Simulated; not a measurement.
# Timings for H3SeSO: PBE, CCSD(T) and more

H3SeSO has 6 atoms, and is taken here with a charge of +1 and with spin multiplicity 1. A run at the CCSD(T)/def2-TZVPP level (163 basis functions) finished in 68 s, on 2 threads of an Arm Neoverse V1. Every run below took under five minutes.

Neighbour distances: Se–O 1.71 Å, S–H 1.35 Å, O–H 0.98 Å. No bond of normal length joins H2S and HSeO, which come within 2.79 Å. Single points, computed with an electronic-structure code. Settings: def2-TZVPP (163 functions). Hardware for each run: 2 threads of an Arm Neoverse V1.

| Method | Energy (hartree) | Correlation energy (hartree) | HOMO–LUMO gap (eV) | Wall time | Notes |
| --- | --- | --- | --- | --- | --- |
| PBE-D4 | −2875.84292 | – | – | 4.2 s |  |
| r²SCAN-D4 | −2876.36028 | – | – | 11 s |  |
| B3LYP-D4 | −2876.49858 | – | – | 3.7 s |  |
| PBE0-D4 | −2875.92708 | – | 1.65 | 3.5 s |  |
| ωB97M-V | −2876.23814 | – | – | 25 s |  |
| CCSD(T) | −2874.39250 | −0.75467 | – | 68 s | 15 frozen orbitals |

With matching settings and hardware, r²SCAN-D4 took about 2.5 times as long as PBE-D4, ωB97M-V about 5.8 times and CCSD(T) about 16 times.

The CCSD(T) run was launched with `dft run in.yaml --threads 2 --pin off --events-out ev --progress --plain --max-ram 4352MiB`.

Each time is the wall time of a single run on a host shared with other jobs, which makes it rough. The times of the program are those of a development build of December 2026. Unless noted, its times include a search for a lower state from other starts. Results belong to these settings; their convergence is not shown here.
